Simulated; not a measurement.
# Timings for C3H4FNa: r²SCAN, CCSD(T) and more

C3H4FNa has 9 atoms, and is taken here as neutral and with spin multiplicity 1. A run at the CCSD(T)/def2-SVP level (91 basis functions) needed 11 s, on 1 thread of an Intel Xeon Platinum 8259CL (Cascade Lake).

Neighbour distances include: Na–F 2.22 Å, Na–C 2.37 to 2.61 Å, C–F 1.45 Å, C–C 1.35 to 1.43 Å. Single points, computed with an electronic-structure code. Each one ran with 1 thread of an Intel Xeon Platinum 8259CL (Cascade Lake).

| Method | Basis | Energy (hartree) | Correlation energy (hartree) | Wall time | Notes |
| --- | --- | --- | --- | --- | --- |
| MP2 | def2-TZVPP (212 functions) | −378.18547 | −0.92751 | 8.7 s | 5 frozen orbitals |
| CCSD(T) | def2-SVP (91 functions) | −377.60284 | −0.65695 | 11 s | 5 frozen orbitals |

No cost ratio is given, since the runs differ in settings.

Another geometry was used too. Neighbour distances include: Na–F 2.73 Å, Na–C 2.35 to 2.72 Å, C–F 1.40 Å, C–C 1.34 to 1.42 Å. Single point, computed with an electronic-structure code. Settings: def2-SVP (91 functions); no search from other starts. r²SCAN-D4 took 2.3 s on 1 thread of an Intel Xeon Platinum 8259CL (Cascade Lake). Result: energy −378.45149 hartree.

The CCSD(T)/def2-SVP run was launched with `dft run input.yaml --threads 1 --pin off --max-ram 2610MiB --events-out events.jsonl --progress --plain --runs-dir runs`.

Times are wall-clock times, each measured once on a shared host, where other jobs can slow it. The times of the program are those of a development build of December 2026. Unless noted, its times include a search for a lower state from other starts. The results hold for the settings shown, and need not be converged.
